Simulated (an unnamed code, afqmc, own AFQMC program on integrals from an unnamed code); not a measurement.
# Timings for CH2Si: PBE, full CI and more

CH2Si has 4 atoms, and is taken here as neutral and with spin multiplicity 3, which need not be its ground state. A run at the full CI/6-31G level (26 basis functions) finished in 19 s in the unnamed code, on one NVIDIA H100 GPU and 2 threads of an AMD EPYC 7R13 (Zen 3).

Neighbour distances: Si–C 1.82 Å, Si–H 1.49 Å. The geometry need not be a minimum. Single points, run with the unnamed code.

| Method | Basis | Energy (hartree) | Correlation energy (hartree) | Wall time | Hardware | Notes |
| --- | --- | --- | --- | --- | --- | --- |
| PBE | cc-pVDZ (42 functions) | −328.35785 | – | 3.2 s | 1 thread, AMD EPYC 7R13 (Zen 3) | unrestricted |
| r²SCAN | cc-pVDZ (42 functions) | −328.51323 | – | 7.0 s | 1 thread, AMD EPYC 7R13 (Zen 3) | unrestricted |
| HF | cc-pVDZ (42 functions) | −327.78412 | – | 0.82 s | 1 thread, AMD EPYC 7R13 (Zen 3) | unrestricted |
| B3LYP | cc-pVDZ (42 functions) | −328.58572 | – | 1.2 s | 1 thread, AMD EPYC 7R13 (Zen 3) | unrestricted |
| PBE0 | cc-pVDZ (42 functions) | −328.38998 | – | 1.3 s | 1 thread, AMD EPYC 7R13 (Zen 3) | unrestricted |
| ωB97M-V | cc-pVDZ (42 functions) | −328.51959 | – | 3.9 s | 1 thread, AMD EPYC 7R13 (Zen 3) | unrestricted |
| B2PLYP | cc-pVDZ (42 functions) | −328.39040 | – | 1.7 s | 1 thread, AMD EPYC 7R13 (Zen 3) | 6 frozen orbitals; unrestricted |
| RPA@PBE | cc-pVDZ (42 functions) | −328.10374 | −0.35971 | 7.5 s | 1 thread, AMD EPYC 7R13 (Zen 3) | 6 frozen orbitals; unrestricted |
| SC-NEVPT2(4,4) | cc-pVDZ (42 functions) | −327.94501 | – | 5.5 s | 1 thread, Arm Neoverse N1 | frozen core; restricted open-shell |
| CCSD(T) | cc-pVDZ (42 functions) | −327.98513 | −0.20101 | 7.0 s | 1 thread, AMD EPYC 7R13 (Zen 3) | 6 frozen orbitals; unrestricted |
| CCSDT(Q) | cc-pVDZ (42 functions) | −327.98929 | −0.20516 | 23 s | 1 thread, AMD EPYC 7R13 (Zen 3) | 6 frozen orbitals; unrestricted |
| CCSDTQ | 6-31G (26 functions) | −327.84217 | −0.12067 | 21 s | 1 × NVIDIA H100 + 2 threads, AMD EPYC 7R13 (Zen 3) | 6 frozen orbitals; unrestricted |
| full CI | 6-31G (26 functions) | −327.84219 | – | 19 s | 1 × NVIDIA H100 + 2 threads, AMD EPYC 7R13 (Zen 3) | 6 frozen orbitals; restricted open-shell |

No ratio to PBE/cc-pVDZ is drawn for the higher levels, because of different hardware or settings or searches for a lower state. ⟨S²⟩ of the unrestricted determinant reaches 2.72, against 2.00 for a pure spin state. CCSDT(Q)/cc-pVDZ lies 4.16 millihartree below CCSD(T)/cc-pVDZ. The T1 diagnostic reaches 0.078, so coupled cluster is less dependable here than usual.

Another geometry was used too. Neighbour distances: Si–C 1.77 Å, Si–H 1.48 Å. Single point, computed with afqmc (an in-house AFQMC program). Settings: cc-pVDZ (42 functions); unrestricted; 10 correlated electrons; integrals made beforehand. AFQMC/CISD (phaseless, with the CISD trial state; statistical error 0.13 millihartree) result: energy −327.99393 hartree.

Another geometry was used too. Neighbour distances: Si–C 1.82 Å, Si–H 1.49 Å. No bond of normal length joins CHSi and H, which come within 2.03 Å. The geometry need not be a minimum. Single points, run with the unnamed code. Settings: cc-pVDZ (42 functions); unrestricted. Hardware for each run: 1 thread of an Arm Neoverse N1.

| Method | Energy (hartree) | Correlation energy (hartree) | Wall time | Notes |
| --- | --- | --- | --- | --- |
| PBE | −328.32165 | – | 4.3 s |  |
| MP2 | −328.43231 | −0.14465 | 2.6 s | 6 frozen orbitals; scalar-relativistic; also forces |

No cost ratio is given, since the runs differ in settings. ⟨S²⟩ of the unrestricted determinant reaches 2.89, against 2.00 for a pure spin state.

The full CI/6-31G run was launched with `dft run in.yaml --threads 2 --pin off --events-out ev --progress --plain --max-ram 24576MiB --backend cuda --devices 0, --max-vram 18GiB`.

Times are wall-clock times, each measured once on a host shared with other jobs, which makes it rough. Other jobs may have used the GPU too. The unnamed code was a development build of December 2026, and later builds may differ in speed. Unless noted, its times include a search for a lower state from other starts. Results belong to these settings; their convergence is not shown here.
